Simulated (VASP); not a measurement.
# The cost of calculations on YCl3

The system is a crystal of composition YCl3. A run at the HSE06 level (8 atoms, 2×2×3 k mesh) took 27 min in VASP, with 1 MPI rank on an Intel Xeon Platinum 8375C (Ice Lake).

Cell: 8 atoms, space group P6_3/m, edges of 7.359, 7.359 and 4.226 Å, angles of 90°, 90° and 120°, 24.77 Å³ per atom. Single point with forces and stress, run with VASP 6.6.1. Settings: plane waves to 400 eV with PAW (Cl, Y_sv); a 2×2×3 k mesh; no spin polarisation. HSE06 took 27 min with 1 MPI rank on an Intel Xeon Platinum 8375C (Ice Lake). Result: gap 5.38 eV, pressure −4.6 GPa, largest force 0.816 eV/Å.

The forces show that the atoms are well away from equilibrium. The time of HSE06 includes a first step with PBE, which took 58 s.

Another cell: 8 atoms, space group P6_3/m, edges of 7.407, 7.407 and 4.204 Å, angles of 90°, 90° and 60°, 24.97 Å³ per atom. Single point with forces and stress, run with VASP 6.6.1. Settings: plane waves to 520 eV with PAW (Cl, Y_sv); a 4×4×6 k mesh; no spin polarisation. PBE took 5.8 min with 1 MPI rank on an Intel Xeon 6975P-C (Granite Rapids). Result: gap 4.16 eV, pressure −2.4 GPa, largest force 0.275 eV/Å.

Each step of the HSE06 run was launched with `mpirun -np 1 vasp_std > vasp.out`.

Each time is the wall time of a single run on a host shared with other jobs, which makes it rough. Gaps are read on the k mesh, which can miss the band edges. Results belong to these settings; their convergence is not shown here.
